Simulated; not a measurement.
# C3H2KNa at 4 levels of theory: results, times and hardware

C3H2KNa has 7 atoms, and is taken here as neutral and with spin multiplicity 1. A run at the CCSD(T)/def2-SVP level (91 basis functions) needed 8.1 s, on 1 thread of an Intel Xeon 6975P-C (Granite Rapids).

Neighbour distances: K–C 2.65 to 2.71 Å, Na–C 2.25 to 2.56 Å, C–C 1.27 to 1.42 Å, C–H 1.10 Å. Single points, run with an electronic-structure code. Each run used 1 thread of an Intel Xeon 6975P-C (Granite Rapids).
- PBE0 (def2-TZVPD, 200 functions; also forces): 8.4 s; energy −877.27425 hartree, HOMO–LUMO gap 2.07 eV, dipole 3.09 D
- MP2 (def2-TZVPP, 186 functions; 9 frozen orbitals): 5.7 s; energy −876.54456 hartree, correlation energy −0.82666 hartree
- CCSD(T) (def2-SVP, 91 functions; 9 frozen orbitals): 8.1 s; energy −875.95272 hartree, correlation energy −0.50030 hartree

No ratio to PBE0/def2-TZVPD is drawn for MP2/def2-TZVPP or CCSD(T)/def2-SVP, since the runs differ in settings.

Another geometry was used too. Neighbour distances: K–C 2.55 to 2.84 Å, Na–C 2.30 to 2.42 Å, C–C 1.24 to 1.42 Å, C–H 1.09 Å. Single point, run with an electronic-structure code. Settings: def2-SVP (91 functions); no search from other starts. r²SCAN-D4 took 2.3 s on 1 thread of an Intel Xeon 6975P-C (Granite Rapids). Result: energy −877.28744 hartree.

The CCSD(T)/def2-SVP run was launched with `dft run input.yaml --threads 1 --pin off --max-ram 2610MiB --events-out events.jsonl --progress --plain --runs-dir runs`.

Times are wall-clock times, each measured once on a host shared with other jobs, which makes it rough. The times of the program are those of a development build of December 2026. Unless noted, its times include a search for a lower state from other starts. Results belong to these settings; their convergence is not shown here.
